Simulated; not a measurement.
# The cost of calculations on GeP3H5

GeP3H5 (SMILES P[PH]1=[GeH][PH]1) has 9 atoms, and is taken here as neutral and with spin multiplicity 1. A run at the r²SCAN-D4/def2-SVP level (111 basis functions) took 3.3 s, on 2 threads of an AMD EPYC 7R43 (Zen 3).

Neighbour distances: Ge–P 2.42 to 2.53 Å, P–P 2.17 Å, Ge–H 1.62 Å, P–H 1.39 to 1.40 Å. Single points, run with an electronic-structure code. Each one ran with 2 threads of an AMD EPYC 7R43 (Zen 3).

| Method | Basis | Energy (hartree) | HOMO–LUMO gap (eV) | Wall time | Notes |
| --- | --- | --- | --- | --- | --- |
| r²SCAN-D4 | def2-SVP (111 functions) | −3103.38159 | 2.85 | 3.3 s | no search from other starts |
| HF | STO-3G (50 functions) | −3065.35130 | – | 0.73 s |  |

No ratio is drawn from the two times, since the runs differ in settings.

The r²SCAN-D4/def2-SVP run was launched with `dft run input.yaml --threads 2 --pin off --max-ram 4350MiB --events-out events.jsonl --progress --plain --runs-dir runs`.

Times are wall-clock times, each measured once on a host shared with other jobs, which makes it rough. The program was a development build of December 2026, and later builds may differ in speed. Unless noted, its times include a search for a lower state from other starts. Results belong to these settings; their convergence is not shown here.
